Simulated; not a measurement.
# The cost of calculations on C4H16N4V

C4H16N4V has 25 atoms, and is taken here as neutral and with spin multiplicity 2. A run at the MP2/def2-SVP level (223 basis functions) finished in 11 s, on 6 threads of an Intel Xeon at 2.7 GHz, building on an earlier run. Every run below took under a minute.

Neighbour distances: V–N 1.86 Å, C–N 1.45 Å, N–H 1.03 Å, C–H 1.11 to 1.12 Å. Single points, run with an electronic-structure code. Settings: unrestricted; no search from other starts. Each one ran with 6 threads of an Intel Xeon at 2.7 GHz.

| Method | Basis | Energy (hartree) | Correlation energy (hartree) | Dipole (D) | Wall time | Notes |
| --- | --- | --- | --- | --- | --- | --- |
| PBE-D4 | def2-TZVP (389 functions) | −1324.61770 | – | – | 13 s | started from an earlier run |
| B97M-V | def2-TZVP (389 functions) | −1325.02368 | – | – | 31 s | started from an earlier run |
| r²SCAN-D4 | def2-TZVP (389 functions) | −1325.06082 | – | – | 19 s | started from an earlier run |
| HF | STO-3G (74 functions) | −1307.19357 | – | – | 1.3 s |  |
| PBE0-D4 | def2-TZVP (389 functions) | −1324.63623 | – | 0.17 | 30 s | started from an earlier run; also forces |
| B2PLYP | def2-TZVP (389 functions) | −1324.76077 | – | – | 32 s | 13 frozen orbitals; started from an earlier run |
| MP2 | def2-SVP (223 functions) | −1322.68104 | −1.63700 | – | 11 s | 13 frozen orbitals; started from an earlier run |

No ratio to PBE-D4/def2-TZVP is drawn for the higher levels, because of different settings or a start from an earlier run.

The MP2/def2-SVP run was launched with `dft run in.yaml --threads 6 --pin off --events-out ev --progress --plain --max-ram 7833MiB`.

Times are wall-clock times, each measured once on a shared host, where other jobs can slow it. The times of the program are those of a development build of December 2026. Results belong to these settings; their convergence is not shown here.
